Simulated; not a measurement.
# What PBE and PBE0 cost for CH2BBr

CH2BBr has 5 atoms, and is taken here as neutral and with spin multiplicity 1. A geometry optimisation at the PBE0-D4/def2-TZVP level (122 basis functions) needed 57 s, on 2 threads of an Arm Neoverse V2. Every run below took under a minute.

Neighbour distances at the start: C–Br 2.06 Å, B–Br 1.94 Å, C–H 1.12 Å. Geometry optimisation, computed with an electronic-structure code. Settings: def2-TZVP (122 functions). PBE0-D4 took 57 s on 2 threads of an Arm Neoverse V2. Result: energy −2637.82640 hartree, dipole 3.16 D.

Neighbour distances at the start: C–Br 1.38 Å, B–Br 1.83 Å, C–H 1.08 Å. Geometry optimisation, computed with an electronic-structure code. Settings: def2-SVP (70 functions). PBE-D4 took 10 s on 2 threads of an Arm Neoverse V2. Result: energy −2637.22466 hartree, dipole 1.54 D.

The PBE0-D4/def2-TZVP run was launched with `dft run in.yaml --threads 2 --pin off --events-out ev --progress --plain --max-ram 4352MiB`.

Each time is the wall time of a single run on a shared host, where other jobs can slow it. The program was a development build of December 2026, and later builds may differ in speed. Unless noted, its times include a search for a lower state from other starts. Results belong to these settings; their convergence is not shown here.
